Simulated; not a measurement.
# What r²SCAN and CCSD(T) cost for CHClSi

CHClSi has 4 atoms, and is taken here with a charge of +1 and with spin multiplicity 2. A run at the CCSD(T)/def2-TZVP level (111 basis functions) needed 35 s, on 1 thread of an Intel Xeon Platinum 8259CL (Cascade Lake). Every run below took under a minute.

Neighbour distances: C–Cl 1.68 Å, Si–C 1.84 Å, C–H 1.10 Å. Single points, computed with an electronic-structure code. Settings: unrestricted. Each run used 1 thread of an Intel Xeon Platinum 8259CL (Cascade Lake).

| Method | Basis | Energy (hartree) | Correlation energy (hartree) | Wall time | Notes |
| --- | --- | --- | --- | --- | --- |
| PBE0 | def2-TZVPD (135 functions) | −787.71432 | – | 8.7 s | also forces |
| CCSD(T) | def2-TZVP (111 functions) | −787.00476 | −0.45166 | 35 s | 11 frozen orbitals |

No cost ratio is given, since the runs differ in settings.

Another geometry was used too. Neighbour distances: C–Cl 1.67 Å, Si–C 1.85 Å, C–H 1.09 Å. Single point, run with an electronic-structure code. Settings: def2-SVP (55 functions); unrestricted; no search from other starts. r²SCAN-D4 took 2.6 s on 1 thread of an Arm Neoverse V2. Result: energy −787.64691 hartree.

The CCSD(T)/def2-TZVP run was launched with `dft run input.yaml --threads 1 --pin off --max-ram 2610MiB --events-out events.jsonl --progress --plain --runs-dir runs`.

Each time is the wall time of a single run on a host shared with other jobs, which makes it rough. The times of the program are those of a development build of December 2026. Unless noted, its times include a search for a lower state from other starts. The results hold for the settings shown, and need not be converged.
